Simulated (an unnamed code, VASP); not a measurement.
RuF5 at 2 levels of theory: results, times and hardware

The system is a crystal of composition RuF5. A run at the r²SCAN level (6 atoms, 6×6×10 k mesh) needed 3.6 min in the unnamed code, on 1 thread of an Intel Xeon at 2.5 GHz (Skylake/Cascade Lake).

Starting cell: 6 atoms, space group P4/mmm, edges of 6.763, 6.763 and 3.968 Å, angles of 90°, 30.25 Å³ per atom. Relaxation of cell and atoms, run with VASP 6.6.1. Further output: populations. Settings: plane waves to 600 eV with PAW (F, Ru_pv); a 6×6×10 k mesh; spin-polarised; PBE. Result: relaxed volume 28.25 Å³/atom, gap 0.10 eV, net moment 3.00 μB.

Another cell: 6 atoms, space group P4/mmm, edges of 6.784, 6.784 and 3.961 Å, angles of 90°, 30.38 Å³ per atom. Single point with forces, stress and populations, computed with the unnamed code. Settings: plane waves to 500 eV with PAW; a 6×6×10 k mesh; spin-polarised. r²SCAN took 3.6 min on 1 thread of an Intel Xeon at 2.5 GHz (Skylake/Cascade Lake). Result: gap 0.69 eV, pressure −1.6 GPa, largest force 0.554 eV/Å, net moment 3.00 μB.

The forces show that the atoms are well away from equilibrium.

The r²SCAN run was launched with:
    dft run input.yaml --threads 1 --pin off --max-ram 2560MiB --backend cpu --events-out ev --progress --plain --runs-dir out

Times are wall-clock times, each measured once on a host shared with other jobs, which makes it rough. The times of the unnamed code are those of a development build of December 2026. With spin, its times can include a search for a lower state. Gaps are read on the k mesh, which can miss the band edges. Some runs may not have reached the lowest state. Results belong to these settings; their convergence is not shown here.
